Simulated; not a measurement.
# How long does RPA@PBE take for Zn13H30O13?

Zn13H30O13 has 56 atoms, and is taken here as neutral and with spin multiplicity 1. A run at the RPA@PBE/def2-SVP level (735 basis functions) needed 11 s, on one NVIDIA H100 GPU and 11 threads of an AMD EPYC 7R13 (Zen 3), building on an earlier run.

Neighbour distances: Zn–Zn 2.68 to 2.99 Å, Zn–O 1.92 to 2.24 Å, Zn–H 1.56 to 1.75 Å, O–H 0.98 to 1.01 Å. Single points, run with an electronic-structure code. Settings: no search from other starts. Hardware for each run: one NVIDIA H100 GPU and 11 threads of an AMD EPYC 7R13 (Zen 3).

| Method | Basis | Energy (hartree) | Correlation energy (hartree) | HOMO–LUMO gap (eV) | Dipole (D) | Wall time | Notes |
| --- | --- | --- | --- | --- | --- | --- | --- |
| PBE-D4 | def2-SVP (735 functions) | −24120.01866 | – | 3.77 | – | 4.1 s | density fitting; started from an earlier run |
| r²SCAN-D4 | def2-TZVP (1207 functions) | −24128.49521 | – | 4.17 | 4.78 | 8.5 s | density fitting; started from an earlier run; also forces |
| HF | STO-3G (329 functions) | −23820.64421 | – | 5.96 | – | 11 s |  |
| PBE0-D4 | def2-SVP (735 functions) | −24120.40029 | – | 5.88 | – | 5.5 s | density fitting; started from an earlier run |
| MP2 | def2-SVP (735 functions) | −24105.40657 | −6.73275 | – | – | 9.0 s | 130 frozen orbitals; started from an earlier run |
| RPA@PBE | def2-SVP (735 functions) | −24107.48781 | −9.30249 | – | – | 11 s | 130 frozen orbitals; started from an earlier run |

No ratio to PBE-D4/def2-SVP is drawn for the higher levels, because of different settings or a start from an earlier run.

The RPA@PBE/def2-SVP run was launched with `dft run in.yaml --threads 11 --pin off --events-out ev --progress --plain --max-ram 174080MiB --backend cuda --devices 0, --max-vram 75GiB`.

Times are wall-clock times, each measured once on a host shared with other jobs, which makes it rough. The times of the program are those of a development build of December 2026. Results belong to these settings; their convergence is not shown here.
